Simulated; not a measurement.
# InF4: results and run times by method

InF4 has 5 atoms, and is taken here with a charge of −1 and with spin multiplicity 3, which need not be its ground state. A run at the PBE0-D4/def2-TZVPD level (216 basis functions) needed 23 s, on 4 threads of an Arm Neoverse V2. Every run below took under five minutes.

Neighbour distances: In–F 2.00 Å. Single points, computed with an electronic-structure code. Settings: def2-TZVPD (216 functions); unrestricted; no search from other starts; core potential. Each run used 4 threads of an Arm Neoverse V2.

| Method | Energy (hartree) | Wall time | Notes |
| --- | --- | --- | --- |
| PBE-D4 | −589.37300 | 42 s | started from an earlier run |
| r²SCAN-D4 | −589.63489 | 65 s | started from an earlier run |
| PBE0-D4 | −589.32017 | 23 s |  |

No ratio to PBE-D4 is drawn for r²SCAN-D4 or PBE0-D4, because of different settings or a start from an earlier run. The highest filled level lies above zero in at least one run, where the extra charge is then held only by the finite basis.

The PBE0-D4 run was launched with `dft run in.yaml --threads 4 --pin off --events-out ev --progress --plain --max-ram 3916MiB`.

Times are wall-clock times, each measured once on a host shared with other jobs, which makes it rough. The program was a development build of December 2026, and later builds may differ in speed. The results hold for the settings shown, and need not be converged.
